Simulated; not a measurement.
# What HF and r²SCAN cost for CH3AlO2

CH3AlO2 (SMILES O=[C][AlH2-][OH]) has 7 atoms, and is taken here with a charge of −1 and with spin multiplicity 2. A run at the r²SCAN-D4/def2-SVPD level (114 basis functions) took 9.9 s, on 2 threads of an AMD EPYC (Zen 3). Every run below took under a minute.

Neighbour distances include: Al–O 1.68 Å, Al–C 2.00 Å, C–O 1.21 Å, Al–H 1.60 Å. Single points, run with an electronic-structure code. Settings: unrestricted. Each one ran with 2 threads of an AMD EPYC (Zen 3).

| Method | Basis | Energy (hartree) | Wall time | Notes |
| --- | --- | --- | --- | --- |
| r²SCAN-D4 | def2-SVPD (114 functions) | −432.49942 | 9.9 s | no search from other starts |
| HF | STO-3G (27 functions) | −425.66301 | 2.2 s |  |

No cost ratio is given, since the runs differ in settings.

The r²SCAN-D4/def2-SVPD run was launched with `dft run input.yaml --threads 2 --pin off --max-ram 4350MiB --events-out events.jsonl --progress --plain --runs-dir runs`.

Times are wall-clock times, each measured once on a host shared with other jobs, which makes it rough. The program was a development build of December 2026, and later builds may differ in speed. Unless noted, its times include a search for a lower state from other starts. The results hold for the settings shown, and need not be converged.
